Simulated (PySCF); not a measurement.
# What M06-L and ωB97X cost for BiH2OI3

BiH2OI3 has 7 atoms, and is taken here as neutral and with spin multiplicity 1. A run at the ωB97X level (128 basis functions) took 16 s in PySCF, on 2 threads of an Arm Neoverse V2, building on an earlier run. Every run below took under a minute.

Neighbour distances: Bi–I 2.84 Å, O–H 0.96 Å. No bond of normal length joins BiI3 and H2O, which come within 2.95 Å. Single points with forces, computed with PySCF 2.14.0. Settings: Bi def2-SVP with ECP60, I def2-SVP with ECP28, O def2-SVP, H def2-SVP (128 functions); density fitting; started from an earlier run. Hardware for each run: 2 threads of an Arm Neoverse V2.

| Method | Energy (hartree) | HOMO–LUMO gap (eV) | Dipole (D) | Wall time |
| --- | --- | --- | --- | --- |
| M06-L | −1184.86782 | 3.33 | 6.77 | 14 s |
| ωB97X | −1184.38700 | 8.31 | 7.17 | 16 s |

No ratio is drawn from the two times, because of a start from an earlier run.

The ωB97X run was launched with `OMP_NUM_THREADS=2 python run.py`.

Times are wall-clock times, each measured once on a shared host, where other jobs can slow it. The results hold for the settings shown, and need not be converged.
